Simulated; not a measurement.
# Timings for Rb2Cl2: PBE, PBE0 and more

Rb2Cl2 has 4 atoms, and is taken here with a charge of −1 and with spin multiplicity 2. A run at the PBE0-D4/def2-TZVPD level (158 basis functions) needed 6.0 s, on 4 threads of an Arm Neoverse V1, building on an earlier run. Every run below took under a minute.

Neighbour distances: Rb–Rb 4.30 Å, Rb–Cl 3.06 to 3.07 Å. Single points, computed with an electronic-structure code. Settings: def2-TZVPD (158 functions); unrestricted; no search from other starts; core potential; started from an earlier run. Each one ran with 4 threads of an Arm Neoverse V1.
- PBE-D4: 4.8 s; energy −968.46886 hartree
- r²SCAN-D4: 11 s; energy −968.81689 hartree
- PBE0-D4: 6.0 s; energy −968.54181 hartree

No ratio to PBE-D4 is drawn for r²SCAN-D4 or PBE0-D4, because of a start from an earlier run. The highest filled level lies above zero in at least one run, where the extra charge is then held only by the finite basis.

The PBE0-D4 run was launched with `dft run in.yaml --threads 4 --pin off --events-out ev --progress --plain --max-ram 3916MiB`.

Each time is the wall time of a single run on a shared host, where other jobs can slow it. The program was a development build of December 2026, and later builds may differ in speed. The results hold for the settings shown, and need not be converged.
